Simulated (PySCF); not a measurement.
# How long does PBE0 take for C3H9NSSi?

C3H9NSSi (SMILES CN=C[SiH2]SC) has 15 atoms, and is taken here as neutral and with spin multiplicity 1. An NMR calculation at the PBE0/pcSseg-1 level (161 basis functions) finished in 25 s in PySCF, on 1 thread of an Arm Neoverse V2.

Neighbour distances include: Si–S 2.15 Å, C–S 1.82 Å, Si–C 1.90 Å, C–N 1.26 to 1.42 Å. NMR calculations with field gradients, computed with PySCF 2.14.0 (with in-house routines). Settings: pcSseg-1 (161 functions); density fitting. Hardware for each run: 1 thread of an Arm Neoverse V2.

| Method | Mean C shielding (ppm) | Mean H shielding (ppm) | HOMO–LUMO gap (eV) | Wall time | Notes |
| --- | --- | --- | --- | --- | --- |
| BLYP | 98.3 | 27.70 | 3.43 | 19 s | also a triplet excitation |
| PBE0 | 107.8 | 27.64 | 5.77 | 25 s | also fields on a grid |

No cost ratio is given, since the runs differ in settings.

Each time is the wall time of a single run on a shared host, where other jobs can slow it. Results belong to these settings; their convergence is not shown here.
